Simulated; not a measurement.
# Ga2BHF at 2 levels of theory: results, times and hardware

Ga2BHF has 5 atoms, and is taken here with a charge of +1 and with spin multiplicity 1. A run at the r²SCAN-D4/def2-SVP level (97 basis functions) needed 0.93 s, on 2 threads of an Intel Xeon 6975P-C (Granite Rapids). Every run below took under ten seconds.

Neighbour distances: B–F 1.46 Å, B–H 1.21 Å. No bond of normal length joins BHF, Ga and Ga, which come within 2.34 Å. Single points, computed with an electronic-structure code. Each one ran with 2 threads of an Intel Xeon 6975P-C (Granite Rapids).

| Method | Basis | Energy (hartree) | HOMO–LUMO gap (eV) | Wall time | Notes |
| --- | --- | --- | --- | --- | --- |
| r²SCAN-D4 | def2-SVP (97 functions) | −3974.06232 | 1.76 | 0.93 s | no search from other starts |
| HF | STO-3G (47 functions) | −3924.41235 | – | 1.6 s |  |

No cost ratio is given, since the runs differ in settings.

The r²SCAN-D4/def2-SVP run was launched with `dft run input.yaml --threads 2 --pin off --max-ram 4350MiB --events-out events.jsonl --progress --plain --runs-dir runs`.

Each time is the wall time of a single run on a shared host, where other jobs can slow it. The program was a development build of December 2026, and later builds may differ in speed. Unless noted, its times include a search for a lower state from other starts. The results hold for the settings shown, and need not be converged.
